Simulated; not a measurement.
# What PBE and PBE0 cost for Cr4N4

Cr4N4 has 8 atoms, and is taken here with a charge of −1 and with spin multiplicity 2. A run at the PBE0-D4/def2-TZVP level (304 basis functions) needed 2.0 min, on 4 threads of an Arm Neoverse V1. Every run below took under five minutes.

Neighbour distances: Cr–Cr 2.00 to 2.76 Å, Cr–N 1.69 to 2.61 Å, N–N 1.28 Å. Single points, computed with an electronic-structure code. Settings: def2-TZVP (304 functions); unrestricted; no search from other starts. Hardware for each run: 4 threads of an Arm Neoverse V1.

| Method | Energy (hartree) | Wall time | Notes |
| --- | --- | --- | --- |
| PBE-D4 | −4395.99222 | 92 s | started from an earlier run |
| r²SCAN-D4 | −4396.83338 | 70 s | started from an earlier run |
| PBE0-D4 | −4395.83006 | 2.0 min |  |

No ratio to PBE-D4 is drawn for r²SCAN-D4 or PBE0-D4, because of different settings or a start from an earlier run. The highest filled level lies above zero in at least one run, where the extra charge is then held only by the finite basis. ⟨S²⟩ of the unrestricted determinant reaches 6.21, against 0.75 for a pure spin state.

The PBE0-D4 run was launched with `dft run in.yaml --threads 4 --pin off --events-out ev --progress --plain --max-ram 6963MiB`.

Times are wall-clock times, each measured once on a shared host, where other jobs can slow it. The times of the program are those of a development build of December 2026. Results belong to these settings; their convergence is not shown here.
